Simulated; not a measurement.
# How long does HSE06 take for GaB2N3?

The system is a crystal of composition GaB2N3. A run at the HSE06 level (6 atoms, 6×6×6 k mesh) finished in 3.4 min, on 4 threads of an AMD EPYC (Zen 3).

Cell: 6 atoms, space group Imm2, edges of 4.770 Å, angles of 146.7°, 60.6° and 130.9°, 7.43 Å³ per atom. Single points with forces, stress and bands on a path, run with an electronic-structure code. Settings: no spin polarisation. Each one ran with 4 threads of an AMD EPYC (Zen 3).

| Method | Basis | k mesh | Gap (eV) | Pressure (GPa) | Largest force (eV/Å) | Wall time |
| --- | --- | --- | --- | --- | --- | --- |
| PBE | PAW, 420 eV | 12×12×12 | 2.98 | 5.6 | 0.317 | 14 s |
| r²SCAN | PAW, 500 eV | 12×12×12 | 3.44 | 0.0 | 0.002 | 26 s |
| HSE06 | PAW, 420 eV | 6×6×6 | 4.18 | −2.6 | 0.081 | 3.4 min |
| PBE0 | PAW, 420 eV | 6×6×6 | 4.93 | −2.6 | 0.071 | 3.2 min |

No ratio to PBE is drawn for r²SCAN, HSE06 or PBE0, since the runs differ in settings.

Starting cell: 6 atoms, space group Imm2, edges of 4.799 Å, angles of 146.8°, 60.6° and 130.8°, 7.57 Å³ per atom. Relaxation of cell and atoms, computed with an electronic-structure code. Settings: plane waves to 500 eV with PAW; a 10×10×10 k mesh; no spin polarisation. r²SCAN took 60 s on 4 threads of an AMD EPYC (Zen 3). Result: relaxed volume 7.43 Å³/atom, gap 3.44 eV.

The HSE06 run was launched with `dft run input.yaml --threads 4 --pin off --max-ram 6451MiB --backend cpu --events-out ev --progress --plain --runs-dir out`.

Each time is the wall time of a single run on a shared host, where other jobs can slow it. The program was a development build of December 2026, and later builds may differ in speed. Gaps are read on the k mesh, which can miss the band edges. The results hold for the settings shown, and need not be converged.
